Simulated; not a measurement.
# C18H18O4: results and run times by method

C18H18O4 (SMILES COC1OC(OC2OC(C)c3ccccc32)c2ccccc21) has 40 atoms, and is taken here as neutral and with spin multiplicity 1. A run at the RPA@PBE/def2-SVP level (398 basis functions) needed 17 s, on one NVIDIA H100 GPU and 2 threads of an AMD EPYC 7R13 (Zen 3), building on an earlier run. Every run below took under a minute.

Neighbour distances: C–O 1.39 to 1.44 Å, C–C 1.39 to 1.52 Å, C–H 1.09 to 1.11 Å. Single points, computed with an electronic-structure code. Hardware for each run: one NVIDIA H100 GPU and 2 threads of an AMD EPYC 7R13 (Zen 3).

| Method | Basis | Energy (hartree) | Correlation energy (hartree) | HOMO–LUMO gap (eV) | Dipole (D) | Wall time | Notes |
| --- | --- | --- | --- | --- | --- | --- | --- |
| PBE-D4 | def2-SVP (398 functions) | −995.75980 | – | 4.52 | – | 4.2 s | no search from other starts; started from an earlier run |
| r²SCAN-D4 | def2-TZVP (790 functions) | −997.47803 | – | 4.91 | 0.68 | 9.5 s | no search from other starts; density fitting; started from an earlier run; also forces |
| HF | def2-mTZVP (492 functions) | −991.82529 | – | – | 0.58 | 3.1 s | density fitting; also forces |
| PBE0-D4 | def2-SVP (398 functions) | −995.83036 | – | 6.60 | – | 4.9 s | no search from other starts; started from an earlier run |
| ωB97M-V | def2-TZVP (790 functions) | −997.65634 | – | 10.57 | 0.65 | 16 s | no search from other starts; density fitting; started from an earlier run; also forces |
| MP2 | def2-SVP (398 functions) | −993.89693 | −3.08988 | – | – | 7.0 s | 22 frozen orbitals; no search from other starts; started from an earlier run |
| RPA@PBE | def2-SVP (398 functions) | −995.42248 | −4.78797 | – | – | 17 s | 22 frozen orbitals; no search from other starts; started from an earlier run |

No ratio to PBE-D4/def2-SVP is drawn for the higher levels, because of different settings or a start from an earlier run.

The RPA@PBE/def2-SVP run was launched with `dft run in.yaml --threads 2 --pin off --events-out ev --progress --plain --max-ram 32768MiB --backend cuda --devices 0, --max-vram 18GiB`.

Times are wall-clock times, each measured once on a shared host, where other jobs can slow it. Other jobs may have used the GPU too. The program was a development build of December 2026, and later builds may differ in speed. Unless noted, its times include a search for a lower state from other starts. Results belong to these settings; their convergence is not shown here.
